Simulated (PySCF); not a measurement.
# Timings for C6H12BNO: PBE and PBE0

C6H12BNO (SMILES C[NH2+][BH-](C)c1ccco1) has 21 atoms, and is taken here as neutral and with spin multiplicity 1. An NMR calculation at the PBE0/pcSseg-1 level (213 basis functions) needed 44 s in PySCF, on 1 thread of an Arm Neoverse V1.

Neighbour distances include: C–O 1.35 to 1.38 Å, C–N 1.47 Å, B–N 1.65 Å, C–C 1.36 to 1.43 Å. NMR calculations, run with PySCF 2.14.0 (with in-house routines). Settings: pcSseg-1 (213 functions); density fitting. Hardware for each run: 1 thread of an Arm Neoverse V1.

| Method | Mean C shielding (ppm) | Mean H shielding (ppm) | HOMO–LUMO gap (eV) | Wall time | Notes |
| --- | --- | --- | --- | --- | --- |
| PBE | 82.7 | 28.25 | 4.49 | 61 s |  |
| PBE0 | 85.4 | 28.33 | 6.42 | 44 s | also field gradients |

No ratio is drawn from the two times, since the runs differ in settings.

Times are wall-clock times, each measured once on a shared host, where other jobs can slow it. Results belong to these settings; their convergence is not shown here.
